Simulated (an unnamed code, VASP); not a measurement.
# How long does r²SCAN take for Be3P4Te?

The system is a crystal of composition Be3P4Te. A relaxation of cell and atoms at the r²SCAN+rVV10 level (8 atoms, 6×4×4 k mesh) finished in 54 min in VASP, with 1 MPI rank on an Intel Xeon.

Starting cell: 8 atoms, space group Pmmm, edges of 3.446, 5.127 and 6.725 Å, angles of 90°, 14.85 Å³ per atom. Relaxation of cell and atoms, computed with VASP 6.6.1. Settings: plane waves to 660 eV with PAW (Be, P, Te); a 6×4×4 k mesh; no spin polarisation. r²SCAN+rVV10 took 54 min with 1 MPI rank on an Intel Xeon. Result: relaxed volume 15.20 Å³/atom, no gap.

The time of r²SCAN+rVV10 includes a first relaxation with PBE, which took 7.5 min.

Starting cell: 8 atoms, space group P1, edges of 3.434, 5.096 and 6.629 Å, angles of 90.7°, 90° and 90.4°, 14.50 Å³ per atom. Relaxation of cell and atoms, run with the unnamed code. Settings: plane waves to 420 eV with PAW; a 6×4×4 k mesh; no spin polarisation; PBEsol. Result: relaxed volume 18.51 Å³/atom, no gap.

Each step of the r²SCAN+rVV10 run was launched with `mpirun -np 1 vasp_std > vasp.out`.

Times are wall-clock times, each measured once on a shared host, where other jobs can slow it. The unnamed code was a development build of December 2026. The results hold for the settings shown, and need not be converged.
